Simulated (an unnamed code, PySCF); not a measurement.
# Timings for C5H4F3P: CCSD(T) and more

C5H4F3P (SMILES C=CP1C=C1C(F)(F)F) has 13 atoms, and is taken here as neutral and with spin multiplicity 1. A run at the CCSD(T)/def2-SVP level (150 basis functions) took 88 s in the unnamed code, on 2 threads of an Intel Xeon at 2.7 GHz.

Neighbour distances: C–P 1.83 to 1.85 Å, C–F 1.34 to 1.35 Å, C–C 1.31 to 1.47 Å, C–H 1.07 to 1.08 Å. NMR calculations with field gradients, computed with PySCF 2.14.0 (with in-house routines). Settings: density fitting. Each one ran with 1 thread of an Arm Neoverse V2.

| Method | Basis | Mean C shielding (ppm) | Mean H shielding (ppm) | HOMO–LUMO gap (eV) | Notes |
| --- | --- | --- | --- | --- | --- |
| OPBE | IGLO-II (235 functions) | 55.0 | 25.08 | 3.94 | continuum solvent, methanol; also a triplet excitation |
| PBE0 | pcSseg-1 (180 functions) | 44.3 | 24.91 | 5.98 | also fields on a grid |

Another geometry was used too. Neighbour distances: C–P 1.84 to 1.86 Å, C–F 1.34 Å, C–C 1.30 to 1.49 Å, C–H 1.09 to 1.10 Å. Single points, run with the unnamed code. Each one ran with 2 threads of an Intel Xeon at 2.7 GHz.

| Method | Basis | Energy (hartree) | Correlation energy (hartree) | Wall time | Notes |
| --- | --- | --- | --- | --- | --- |
| MP2 | def2-TZVPP (346 functions) | −832.51604 | −1.66724 | 24 s | 13 frozen orbitals |
| CCSD(T) | def2-SVP (150 functions) | −831.53933 | −1.40163 | 88 s | 13 frozen orbitals |

No cost ratio is given, since the runs differ in settings.

Another geometry was used too. Neighbour distances: C–P 1.83 to 1.85 Å, C–F 1.34 to 1.35 Å, C–C 1.31 to 1.47 Å, C–H 1.07 to 1.09 Å. Single point, computed with the unnamed code. Settings: def2-SVP (150 functions); no search from other starts. r²SCAN-D4 took 2.8 s on 2 threads of an Intel Xeon at 2.7 GHz. Result: energy −832.98745 hartree.

The CCSD(T)/def2-SVP run was launched with `dft run input.yaml --threads 2 --pin off --max-ram 5220MiB --events-out events.jsonl --progress --plain --runs-dir runs`.

Each time is the wall time of a single run on a host shared with other jobs, which makes it rough. The unnamed code was a development build of December 2026, and later builds may differ in speed. Unless noted, its times include a search for a lower state from other starts. Results belong to these settings; their convergence is not shown here.
